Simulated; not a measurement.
# What r²SCAN and CCSD(T) cost for C4H4BFO

C4H4BFO (SMILES Bc1occc1F) has 11 atoms, and is taken here as neutral and with spin multiplicity 1. A run at the CCSD(T)/def2-SVP level (118 basis functions) needed 36 s, on 2 threads of an Intel Xeon at 2.5 GHz (Skylake/Cascade Lake). Every run below took under a minute.

Neighbour distances include: C–F 1.32 Å, C–O 1.34 to 1.40 Å, C–C 1.38 to 1.42 Å, B–C 1.51 Å. Single points, run with an electronic-structure code. Each run used 2 threads of an Intel Xeon at 2.5 GHz (Skylake/Cascade Lake).

| Method | Basis | Energy (hartree) | Correlation energy (hartree) | Wall time | Notes |
| --- | --- | --- | --- | --- | --- |
| MP2 | def2-TZVPP (273 functions) | −354.07257 | −1.20017 | 24 s | 7 frozen orbitals |
| CCSD(T) | def2-SVP (118 functions) | −353.49373 | −1.03345 | 36 s | 7 frozen orbitals |

No cost ratio is given, since the runs differ in settings.

Another geometry was used too. Neighbour distances include: C–F 1.33 Å, C–O 1.33 to 1.37 Å, C–C 1.37 to 1.40 Å, B–C 1.52 Å. Single point, computed with an electronic-structure code. Settings: def2-SVP (118 functions); no search from other starts. r²SCAN-D4 took 5.4 s on 2 threads of an Intel Xeon at 2.5 GHz (Skylake/Cascade Lake). Result: energy −354.24860 hartree, HOMO–LUMO gap 3.96 eV.

The CCSD(T)/def2-SVP run was launched with `dft run input.yaml --threads 2 --pin off --max-ram 5220MiB --events-out events.jsonl --progress --plain --runs-dir runs`.

Times are wall-clock times, each measured once on a shared host, where other jobs can slow it. The program was a development build of December 2026, and later builds may differ in speed. Unless noted, its times include a search for a lower state from other starts. The results hold for the settings shown, and need not be converged.
